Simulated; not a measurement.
# Si3H3O: results and run times by method

Si3H3O (SMILES O=[SiH][Si]=[SiH2]) has 7 atoms, and is taken here as neutral and with spin multiplicity 2. A run at the r²SCAN-D4/def2-SVP level (83 basis functions) needed 5.1 s, on 2 threads of an AMD EPYC 7R43 (Zen 3).

Neighbour distances: Si–Si 2.23 to 2.30 Å, Si–O 1.52 Å, Si–H 1.48 to 1.49 Å. Single points, computed with an electronic-structure code. Settings: unrestricted. Hardware for each run: 2 threads of an AMD EPYC 7R43 (Zen 3).
- r²SCAN-D4 (def2-SVP, 83 functions; no search from other starts): 5.1 s; energy −944.94724 hartree
- HF (STO-3G, 35 functions): 2.5 s; energy −932.22188 hartree

No ratio is drawn from the two times, since the runs differ in settings. ⟨S²⟩ of the unrestricted determinant reaches 1.49, against 0.75 for a pure spin state.

The r²SCAN-D4/def2-SVP run was launched with `dft run input.yaml --threads 2 --pin off --max-ram 4350MiB --events-out events.jsonl --progress --plain --runs-dir runs`.

Each time is the wall time of a single run on a host shared with other jobs, which makes it rough. The program was a development build of December 2026, and later builds may differ in speed. Unless noted, its times include a search for a lower state from other starts. Results belong to these settings; their convergence is not shown here.
